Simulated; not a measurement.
# C2H6OSi at 12 levels of theory: results, times and hardware

C2H6OSi (SMILES OC=C[SiH3]) has 10 atoms, and is taken here as neutral and with spin multiplicity 1. A run at the CCSD(T)/def2-TZVPP level (219 basis functions) finished in 28 s, on 2 threads of an AMD EPYC 9R45 (Zen 5). Every run below took under five minutes.

Neighbour distances include: Si–C 1.84 Å, C–O 1.35 Å, C–C 1.33 Å, Si–H 1.49 Å. Single points, run with an electronic-structure code. Each run used 2 threads of an AMD EPYC 9R45 (Zen 5).

| Method | Basis | Energy (hartree) | Correlation energy (hartree) | HOMO–LUMO gap (eV) | Dipole (D) | Wall time | Notes |
| --- | --- | --- | --- | --- | --- | --- | --- |
| LDA | def2-TZVPP (219 functions) | −442.12858 | – | 4.98 | – | 0.65 s |  |
| BLYP-D4 | def2-TZVPP (219 functions) | −444.54298 | – | 5.03 | – | 1.1 s |  |
| B97M-V | def2-TZVPP (219 functions) | −444.48899 | – | 5.58 | – | 3.2 s |  |
| r²SCAN-D4 | def2-TZVPP (219 functions) | −444.47212 | – | 5.49 | 1.48 | 2.0 s | also forces |
| HSE06-D4 | def2-TZVPP (219 functions) | −444.27213 | – | 6.44 | – | 1.4 s |  |
| LC-ωPBE | def2-TZVPP (219 functions) | −444.39464 | – | 12.19 | – | 1.2 s |  |
| PBE0-D4 | def2-TZVPP (219 functions) | −444.28737 | – | 7.23 | – | 1.2 s |  |
| B2PLYP | def2-TZVPP (219 functions) | −444.34007 | – | – | – | 2.4 s | 8 frozen orbitals |
| MP2 | def2-QZVPP (421 functions) | −443.83123 | −0.73946 | – | – | 8.5 s | 8 frozen orbitals |
| RPA@PBE | def2-TZVPP (219 functions) | −444.18339 | −1.15845 | – | – | 2.2 s | 8 frozen orbitals |
| CCSD(T) | def2-TZVPP (219 functions) | −443.83339 | −0.75780 | – | – | 28 s | 8 frozen orbitals |

On like hardware and at like settings, B2PLYP/def2-TZVPP took about 2.3 times as long as BLYP-D4/def2-TZVPP, RPA@PBE/def2-TZVPP about 2.1 times and CCSD(T)/def2-TZVPP about 27 times. No ratio to BLYP-D4/def2-TZVPP is drawn for r²SCAN-D4/def2-TZVPP or MP2/def2-QZVPP, since the runs differ in settings.

Neighbour distances at the start include: Si–C 1.86 Å, C–O 1.35 Å, C–C 1.36 Å, Si–H 1.51 Å. Geometry optimisations, computed with an electronic-structure code. Settings: def2-TZVP (166 functions).

| Method | Energy (hartree) | Dipole (D) | Wall time | Hardware |
| --- | --- | --- | --- | --- |
| r²SCAN-D4 | −444.46890 | 1.47 | 63 s | 1 thread, Arm Neoverse V2 |
| HF | −443.07383 | 1.29 | 31 s | 1 thread, Arm Neoverse V2 |
| PBE0-D4 | −444.28458 | 1.44 | 9.5 s | 2 threads, AMD EPYC 9R45 (Zen 5) |

No ratio to r²SCAN-D4 is drawn for PBE0-D4, since the runs differ in hardware and settings.

The CCSD(T)/def2-TZVPP run was launched with `dft run in.yaml --threads 2 --pin off --events-out ev --progress --plain --max-ram 4352MiB`.

Times are wall-clock times, each measured once on a shared host, where other jobs can slow it. The times of the program are those of a development build of December 2026. Unless noted, its times include a search for a lower state from other starts. Results belong to these settings; their convergence is not shown here.
